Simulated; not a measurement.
# Ba2PN3: results and run times by method

The system is a crystal of composition Ba2PN3. A relaxation of cell and atoms at the r²SCAN+rVV10 level (6 atoms, 6×6×4 k mesh) finished in 3.9 min, on 2 threads of an Arm Neoverse V2.

Starting cell: 6 atoms, space group Pm, edges of 3.750, 3.500 and 8.779 Å, angles of 90°, 97.6° and 90°, 19.04 Å³ per atom. Relaxation of cell and atoms, run with an electronic-structure code. Settings: plane waves to 500 eV with PAW; a 6×6×4 k mesh; no spin polarisation. r²SCAN+rVV10 took 3.9 min on 2 threads of an Arm Neoverse V2. Result: relaxed volume 19.58 Å³/atom, no gap.

Starting cell: 6 atoms, edges of 4.357, 3.825 and 7.732 Å, angles of 90°, 90.1° and 90°, 21.48 Å³ per atom. Relaxation of cell and atoms, computed with an electronic-structure code. Further output: fields on a grid. Settings: plane waves to 420 eV with PAW; a 6×6×4 k mesh; no spin polarisation. PBEsol took 7.5 min on 2 threads of an Arm Neoverse V2. Result: relaxed volume 19.04 Å³/atom, no gap.

The r²SCAN+rVV10 run was launched with `dft run input.yaml --threads 2 --pin off --max-ram 2211MiB --backend cpu --events-out ev --progress --plain --runs-dir out`.

Each time is the wall time of a single run on a shared host, where other jobs can slow it. The times of the program are those of a development build of December 2026. Results belong to these settings; their convergence is not shown here.
